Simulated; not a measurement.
# Sb2S3 at 5 levels of theory: results, times and hardware

The system is a crystal of composition Sb2S3. A run at the HSE06 level (20 atoms, 2×4×2 k mesh) needed 3.5 min, on one NVIDIA H100 GPU and 4 threads of an AMD EPYC 7R13 (Zen 3). Every run below took under ten minutes.

Cell: 20 atoms, space group Pnma, edges of 11.474, 3.842 and 11.206 Å, angles of 90°, 24.70 Å³ per atom. Single points with forces, stress and bands on a path, computed with an electronic-structure code. Settings: no spin polarisation. Each run used one NVIDIA H100 GPU and 4 threads of an AMD EPYC 7R13 (Zen 3).

| Method | Basis | k mesh | Gap (eV) | Pressure (GPa) | Largest force (eV/Å) | Wall time | Notes |
| --- | --- | --- | --- | --- | --- | --- | --- |
| PBE | PAW, 420 eV | 2×6×2 | 1.31 | 2.1 | 0.248 | 19 s | also fields on a grid |
| r²SCAN | PAW, 500 eV | 2×6×2 | 1.50 | 0.8 | 0.048 | 17 s |  |
| HSE06 | PAW, 420 eV | 2×4×2 | 1.82 | −0.1 | 0.250 | 3.5 min | also fields on a grid |
| PBE0 | PAW, 420 eV | 2×4×2 | 2.44 | −0.2 | 0.288 | 4.2 min |  |

No ratio to PBE is drawn for r²SCAN, HSE06 or PBE0, since the runs differ in settings.

Starting cell: 20 atoms, space group Pnma, edges of 11.311, 3.839 and 11.223 Å, angles of 90°, 24.37 Å³ per atom. Relaxations of the atoms, run with an electronic-structure code. Further output: populations and field gradients. Settings: a 3×7×3 k mesh; no spin polarisation.

| Method | Basis | Gap (eV) | Wall time | Hardware | Notes |
| --- | --- | --- | --- | --- | --- |
| PBEsol | PAW, 420 eV | 1.23 | 1.8 min | 4 threads, Intel Xeon at 2.7 GHz |  |
| r²SCAN | PAW, 500 eV | 1.50 | 6.6 min | 4 threads, Arm Neoverse N1 | also fields on a grid |

No ratio is drawn from the two times, since the runs differ in hardware and settings.

The r²SCAN (relaxation) run was launched with `dft run input.yaml --threads 4 --pin off --max-ram 8192MiB --backend cpu --events-out ev --progress --plain --runs-dir out`.

Times are wall-clock times, each measured once on a shared host, where other jobs can slow it. Other jobs may have used the GPU too. The times of the program are those of a development build of December 2026. Gaps are read on the k mesh, which can miss the band edges. Results belong to these settings; their convergence is not shown here.
